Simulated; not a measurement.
How long does CCSD(T) take for CH4BrIn?

CH4BrIn (SMILES [CH3][InH][Br]) has 7 atoms, and is taken here as neutral and with spin multiplicity 1. A run at the CCSD(T)/def2-SVP level (92 basis functions) finished in 44 s, on 1 thread of an Arm Neoverse V2. Every run below took under a minute.

Neighbour distances: In–Br 2.50 Å, In–C 2.13 Å, In–H 1.71 Å, C–H 1.09 Å. Single points, computed with an electronic-structure code. Settings: def2-SVP (92 functions); core potential. Each run used 1 thread of an Arm Neoverse V2.

Method   Energy (hartree)  Correlation energy (hartree)  HOMO–LUMO gap (eV)  Wall time  Notes
PBE      −2804.04357       –                             3.93                8.7 s
revPBE   −2804.30902       –                             4.00                8.7 s
r²SCAN   −2804.53044       –                             4.49                18 s
HF       −2801.51985       –                             11.22               4.2 s
B3LYP    −2804.59137       –                             5.33                12 s
PBE0     −2804.14652       –                             5.88                12 s
ωB97X    −2804.55115       –                             9.95                41 s
B2PLYP   −2803.76656       –                             –                   18 s       14 frozen orbitals
MP2      −2801.98496       −0.46511                      –                   5.4 s      14 frozen orbitals
CCSD(T)  −2802.02652       −0.50666                      –                   44 s       14 frozen orbitals

With matching settings and hardware, PBE0 took about 1.4 times as long as PBE, B2PLYP about 2.0 times and MP2 about 0.62 times. A ratio under one can come from fewer iterations or a quieter host. No ratio to PBE is drawn for r²SCAN or CCSD(T), since the runs differ in settings. MP2 gives 92 % of the correlation energy of CCSD(T).

The CCSD(T) run was launched with:
    dft run in.yaml --threads 1 --pin off --max-ram 2610MiB --events-out events.jsonl --progress --plain --runs-dir runs

Each time is the wall time of a single run on a shared host, where other jobs can slow it. The times of the program are those of a development build of December 2026. Unless noted, its times include a search for a lower state from other starts. Results belong to these settings; their convergence is not shown here.
